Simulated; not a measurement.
How long does RPA@PBE take for Os4?

Os4 has 4 atoms, and is taken here with a charge of −1 and with spin multiplicity 6, which need not be its ground state. A run at the RPA@PBE/def2-TZVPD level (172 basis functions) finished in 19 s, on 4 threads of an Arm Neoverse V2, building on an earlier run.

Neighbour distances: Os–Os 2.30 to 2.88 Å. Single points, computed with an electronic-structure code. Settings: def2-TZVPD (172 functions); unrestricted; no search from other starts; core potential; started from an earlier run. Each run used 4 threads of an Arm Neoverse V2.

Method     Energy (hartree)  Correlation energy (hartree)  Wall time  Notes
LDA        −362.28269        –                             8.5 s
PBE-D4     −362.97129        –                             21 s
B97M-V     −362.62378        –                             95 s
r²SCAN-D4  −362.91426        –                             49 s
PBE0-D4    −362.64325        –                             28 s
PBE-QIDH   −361.99434        –                             79 s       no frozen orbitals
MP2        −360.97047        −1.71743                      15 s       no frozen orbitals
RPA@PBE    −361.49695        −2.55538                      19 s       no frozen orbitals

No ratio to PBE-D4 is drawn for the higher levels, because of a start from an earlier run. The highest filled level lies above zero in at least one run, where the extra charge is then held only by the finite basis. ⟨S²⟩ of the unrestricted determinant reaches 13.03, against 8.75 for a pure spin state.

The RPA@PBE run was launched with:
    dft run in.yaml --threads 4 --pin off --events-out ev --progress --plain --max-ram 3916MiB

Each time is the wall time of a single run on a shared host, where other jobs can slow it. The program was a development build of December 2026, and later builds may differ in speed. The results hold for the settings shown, and need not be converged.
